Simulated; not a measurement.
# C3H8O2 at 2 levels of theory: results, times and hardware

C3H8O2 has 13 atoms, and is taken here with a charge of −1 and with spin multiplicity 2. A run at the B2PLYP/def2-TZVPD level (263 basis functions) took 38 s, on 4 threads of an Arm Neoverse V2. Every run below took under a minute.

Neighbour distances: C–O 1.40 Å, C–C 1.51 to 1.53 Å, O–H 0.96 Å, C–H 1.10 to 1.11 Å. Single point, run with an electronic-structure code. Settings: def2-SVPD (170 functions); unrestricted; no search from other starts. PBE0 took 2.5 s on 2 threads of an AMD EPYC 9R45 (Zen 5). Result: energy −269.05784 hartree.

Another geometry was used too. Neighbour distances: C–O 1.41 Å, C–C 1.52 Å, O–H 0.96 Å, C–H 1.09 Å. Single point, run with an electronic-structure code. Settings: def2-TZVPD (263 functions); unrestricted. B2PLYP (5 frozen orbitals) took 38 s on 4 threads of an Arm Neoverse V2. Result: energy −269.44805 hartree.

The B2PLYP/def2-TZVPD run was launched with `dft run in.yaml --threads 4 --pin off --events-out ev --progress --plain --max-ram 10444MiB`.

Times are wall-clock times, each measured once on a host shared with other jobs, which makes it rough. The times of the program are those of a development build of December 2026. Unless noted, its times include a search for a lower state from other starts. Results belong to these settings; their convergence is not shown here.
